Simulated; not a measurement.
C5H9F3Mo: results and run times by method

C5H9F3Mo has 18 atoms, and is taken here with a charge of +1 and with spin multiplicity 2. A run at the PBE0-D4/def2-TZVP level (342 basis functions) took 3.2 min, on 4 threads of an Intel Xeon 6975P-C (Granite Rapids).

Neighbour distances: Mo–F 1.87 Å, Mo–C 1.73 Å, C–C 1.49 to 1.55 Å, C–H 1.11 Å. Single points, computed with an electronic-structure code. Settings: def2-TZVP (342 functions); unrestricted; no search from other starts; core potential. Each run used 4 threads of an Intel Xeon 6975P-C (Granite Rapids).

Method   Energy (hartree)  Wall time  Notes
BLYP-D4  −563.59293        19 s       started from an earlier run
PBE-D4   −563.19302        26 s       started from an earlier run
PBE0-D4  −563.13525        3.2 min

No ratio to PBE-D4 is drawn for PBE0-D4, since the runs differ in settings.

The PBE0-D4 run was launched with:
    dft run in.yaml --threads 4 --pin off --events-out ev --progress --plain --max-ram 4787MiB

Times are wall-clock times, each measured once on a host shared with other jobs, which makes it rough. The program was a development build of December 2026, and later builds may differ in speed. Results belong to these settings; their convergence is not shown here.
